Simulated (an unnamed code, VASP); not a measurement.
SrMoP2O8: results and run times by method

The system is a crystal of composition SrMoP2O8. A run at the r²SCAN level (12 atoms, 6×6×3 k mesh) finished in 18 min in VASP, with 1 MPI rank on an Intel Xeon Platinum 8259CL (Cascade Lake).

Cell: 12 atoms, space group C2/m, edges of 4.850, 4.850 and 7.768 Å, angles of 86°, 86° and 65.4°, 13.80 Å³ per atom. Single point with forces and stress, run with VASP 6.6.1. Settings: plane waves to 520 eV with PAW (Mo_sv, O, P, Sr_sv); a 6×6×3 k mesh; no spin polarisation. r²SCAN took 18 min with 1 MPI rank on an Intel Xeon Platinum 8259CL (Cascade Lake). Result: no gap, pressure 1.4 GPa, largest force 1.206 eV/Å.

The forces show that the atoms are well away from equilibrium. The time of r²SCAN includes a first step with PBE, which took 4.8 min.

Another cell: 12 atoms, space group C2/m, edges of 4.887, 4.887 and 7.828 Å, angles of 86°, 86° and 65.4°, 14.12 Å³ per atom. Single point with forces, stress, bands on a path, DOS, populations and fields on a grid, computed with the unnamed code. Settings: plane waves to 420 eV with PAW; a 6×6×3 k mesh; no spin polarisation; started from an earlier run. PBE result: no gap, pressure 2.5 GPa, largest force 1.388 eV/Å.

The forces show that the atoms are well away from equilibrium.

Each step of the r²SCAN run was launched with:
    mpirun -np 1 vasp_std > vasp.out

Times are wall-clock times, each measured once on a host shared with other jobs, which makes it rough. Results belong to these settings; their convergence is not shown here.
